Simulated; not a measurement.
Cs2TlBiF6: results and run times by method

The system is a crystal of composition Cs2TlBiF6. A run at the HSE06 level (10 atoms, 4×4×4 k mesh) needed 82 s, on one NVIDIA H100 GPU and 2 threads of an AMD EPYC 7R13 (Zen 3). Every run below took under five minutes.

Cell: 10 atoms, space group Fm-3m, edges of 6.921 Å, angles of 60°, 23.44 Å³ per atom. Single points with forces, stress and bands on a path, computed with an electronic-structure code. Settings: a 4×4×4 k mesh; no spin polarisation.

Method  Basis        Gap (eV)  Pressure (GPa)  Largest force (eV/Å)  Wall time  Hardware
PBE     PAW, 420 eV  2.92      1.9             0.142                 4.0 s      2 threads, Arm Neoverse V2
r²SCAN  PAW, 500 eV  3.31      0.0             0.000                 7.4 s      2 threads, AMD EPYC 7R13 (Zen 3)
HSE06   PAW, 420 eV  3.90      0.8             0.114                 82 s       1 × NVIDIA H100 + 2 threads, AMD EPYC 7R13 (Zen 3)
PBE0    PAW, 420 eV  4.59      0.8             0.112                 81 s       1 × NVIDIA H100 + 2 threads, AMD EPYC 7R13 (Zen 3)

No ratio to PBE is drawn for r²SCAN, HSE06 or PBE0, since the runs differ in hardware or settings. From PBE to HSE06 the gap goes from 2.92 to 3.90 eV.

Starting cell: 10 atoms, space group Fm-3m, edges of 7.048 Å, angles of 60°, 24.75 Å³ per atom. Relaxation of cell and atoms, computed with an electronic-structure code. Settings: plane waves to 500 eV with PAW; a 4×4×4 k mesh; no spin polarisation. r²SCAN took 25 s on 2 threads of an AMD EPYC 7R13 (Zen 3). Result: relaxed volume 23.44 Å³/atom, gap 3.31 eV.

The r²SCAN (relaxation) run was launched with:
    dft run input.yaml --threads 2 --pin off --max-ram 20275MiB --backend cpu --events-out ev --progress --plain --runs-dir out

Each time is the wall time of a single run on a shared host, where other jobs can slow it. Other jobs may have used the GPU too. The times of the program are those of a development build of December 2026. Gaps are read on the k mesh, which can miss the band edges. Results belong to these settings; their convergence is not shown here.
